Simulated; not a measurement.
Timings for In2GaAs3: PBE, HSE06 and more

The system is a crystal of composition In2GaAs3. A run at the HSE06 level (6 atoms, 4×4×4 k mesh) finished in 3.0 min, on 4 threads of an Intel Xeon Platinum 8488C (Sapphire Rapids). Every run below took under five minutes.

Cell: 6 atoms, space group Imm2, edges of 7.298 Å, angles of 146.5°, 60.1° and 131.7°, 26.47 Å³ per atom. Single points with forces, stress and bands on a path, computed with an electronic-structure code. Settings: no spin polarisation. Hardware for each run: 4 threads of an Intel Xeon Platinum 8488C (Sapphire Rapids).

Method  Basis        k mesh  Gap (eV)  Pressure (GPa)  Largest force (eV/Å)  Wall time  Notes
PBE     PAW, 420 eV  8×8×8   none      2.2             0.038                 18 s
r²SCAN  PAW, 500 eV  8×8×8   0.24      0.0             0.003                 22 s
HSE06   PAW, 420 eV  4×4×4   0.56      0.1             0.059                 3.0 min    also fields on a grid

No ratio to PBE is drawn for r²SCAN or HSE06, since the runs differ in settings.

Starting cell: 6 atoms, space group Imm2, edges of 7.395 Å, angles of 146.5°, 60.1° and 131.7°, 27.52 Å³ per atom. Relaxation of cell and atoms, computed with an electronic-structure code. Further output: fields on a grid. Settings: plane waves to 500 eV with PAW; a 6×6×6 k mesh; no spin polarisation. r²SCAN took 63 s on 4 threads of an Intel Xeon Platinum 8488C (Sapphire Rapids). Result: relaxed volume 26.47 Å³/atom, gap 0.24 eV.

The HSE06 run was launched with:
    dft run input.yaml --threads 4 --pin off --max-ram 6451MiB --backend cpu --events-out ev --progress --plain --runs-dir out

Times are wall-clock times, each measured once on a host shared with other jobs, which makes it rough. The program was a development build of December 2026, and later builds may differ in speed. Gaps are read on the k mesh, which can miss the band edges. The results hold for the settings shown, and need not be converged.
